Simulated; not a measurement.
# GaNH3TeF: results and run times by method

GaNH3TeF (SMILES [NH2][Ga]([F])[TeH]) has 7 atoms, and is taken here as neutral and with spin multiplicity 1. A run at the CCSD(T)/def2-TZVPP level (202 basis functions) finished in 1.8 min, on 4 threads of an Arm Neoverse V2. Every run below took under five minutes.

Neighbour distances include: Ga–Te 2.50 Å, Ga–F 1.76 Å, Ga–N 1.80 Å, Te–H 1.66 Å. Single points, computed with an electronic-structure code. Settings: core potential. Hardware for each run: 4 threads of an Arm Neoverse V2.

| Method | Basis | Energy (hartree) | Correlation energy (hartree) | HOMO–LUMO gap (eV) | Dipole (D) | Wall time | Notes |
| --- | --- | --- | --- | --- | --- | --- | --- |
| BLYP-D4 | def2-TZVPP (202 functions) | −2349.45678 | – | 3.76 | – | 1.5 s |  |
| revPBE-D4 | def2-TZVPP (202 functions) | −2349.31710 | – | 3.93 | – | 1.4 s |  |
| B97M-V | def2-TZVPP (202 functions) | −2349.02407 | – | 4.33 | – | 6.5 s |  |
| r²SCAN-D4 | def2-TZVPP (202 functions) | −2349.47964 | – | 4.38 | 2.36 | 3.0 s | also forces |
| HSE06-D4 | def2-TZVPP (202 functions) | −2349.04738 | – | 5.05 | – | 2.5 s |  |
| PBE0-D4 | def2-TZVPP (202 functions) | −2349.05662 | – | 5.81 | – | 1.9 s |  |
| ωB97X-V | def2-TZVPP (202 functions) | −2349.20800 | – | 10.01 | – | 6.0 s |  |
| B2PLYP | def2-TZVPP (202 functions) | −2348.81940 | – | – | – | 3.9 s | 15 frozen orbitals |
| MP2 | def2-QZVPP (375 functions) | −2347.71589 | −1.60180 | – | – | 12 s | 15 frozen orbitals |
| RPA@PBE | def2-TZVPP (202 functions) | −2347.63532 | −1.64070 | – | – | 5.5 s | 15 frozen orbitals |
| CCSD(T) | def2-TZVPP (202 functions) | −2347.23501 | −1.17073 | – | – | 1.8 min | 15 frozen orbitals |

At the same numerical settings on the same kind of machine, B2PLYP/def2-TZVPP took about 2.6 times as long as BLYP-D4/def2-TZVPP, RPA@PBE/def2-TZVPP about 3.7 times and CCSD(T)/def2-TZVPP about 72 times. No ratio to BLYP-D4/def2-TZVPP is drawn for r²SCAN-D4/def2-TZVPP or MP2/def2-QZVPP, since the runs differ in settings.

The CCSD(T)/def2-TZVPP run was launched with `dft run in.yaml --threads 4 --pin off --events-out ev --progress --plain --max-ram 10444MiB`.

Times are wall-clock times, each measured once on a host shared with other jobs, which makes it rough. The times of the program are those of a development build of December 2026. Unless noted, its times include a search for a lower state from other starts. Results belong to these settings; their convergence is not shown here.
